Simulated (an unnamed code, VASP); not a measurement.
# LaB2N3: results and run times by method

The system is a crystal of composition LaB2N3. A relaxation of cell and atoms at the r²SCAN+rVV10 level (6 atoms, 12×12×4 k mesh) finished in 2.7 min in the unnamed code, on 2 threads of an Arm Neoverse N1.

Starting cell: 6 atoms, space group P3m1, edges of 2.894, 2.894 and 7.907 Å, angles of 90°, 90° and 120°, 9.56 Å³ per atom. Relaxation of cell and atoms, run with the unnamed code. Further output: fields on a grid. Settings: plane waves to 500 eV with PAW; a 12×12×4 k mesh; no spin polarisation. r²SCAN+rVV10 took 2.7 min on 2 threads of an Arm Neoverse N1. Result: relaxed volume 9.72 Å³/atom, no gap.

The cell is the same as at the start above. Single point with forces and stress, run with VASP 6.6.1. Settings: plane waves to 600 eV with PAW (B, La, N); a 9×9×4 k mesh; no spin polarisation; PBEsol. Result: no gap, pressure −0.1 GPa, largest force 0.050 eV/Å.

The r²SCAN+rVV10 run was launched with `dft run input.yaml --threads 2 --pin off --max-ram 2211MiB --backend cpu --events-out ev --progress --plain --runs-dir out`.

Each time is the wall time of a single run on a host shared with other jobs, which makes it rough. The unnamed code was a development build of December 2026, and later builds may differ in speed. Results belong to these settings; their convergence is not shown here.
